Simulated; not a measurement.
# How long does ωB97M-V take for C3H9GaGe?

C3H9GaGe (SMILES [GaH2][C]1([GeH3])CC1) has 14 atoms, and is taken here as neutral and with spin multiplicity 3, which need not be its ground state. A run at the ωB97M-V/def2-TZVP level (243 basis functions) needed 1.7 min, on 2 threads of an AMD EPYC 7R13 (Zen 3). Every run below took under five minutes.

Neighbour distances include: Ge–C 1.94 Å, Ga–C 1.95 Å, C–C 1.48 to 1.52 Å, Ge–H 1.54 Å. Single points, run with an electronic-structure code.
- ωB97 (x2c-TZVPPall, 315 functions; unrestricted): 18 s on one NVIDIA H100 GPU and 2 threads of an AMD EPYC 7R13 (Zen 3); energy −4162.61517 hartree
- ωB97M-V (def2-TZVP, 243 functions; restricted open-shell): 1.7 min on 2 threads of an AMD EPYC 7R13 (Zen 3); energy −4121.08341 hartree

No ratio is drawn from the two times, since the runs differ in hardware and settings. A busy host probably lengthened the run of ωB97/x2c-TZVPPall.

The ωB97M-V/def2-TZVP run was launched with `dft run in.yaml --threads 2 --pin off --events-out ev --progress --plain --max-ram 32768MiB --backend cpu`.

Each time is the wall time of a single run on a host shared with other jobs, which makes it rough. Other jobs may have used the GPU too. The times of the program are those of a development build of December 2026. Unless noted, its times include a search for a lower state from other starts. Results belong to these settings; their convergence is not shown here.
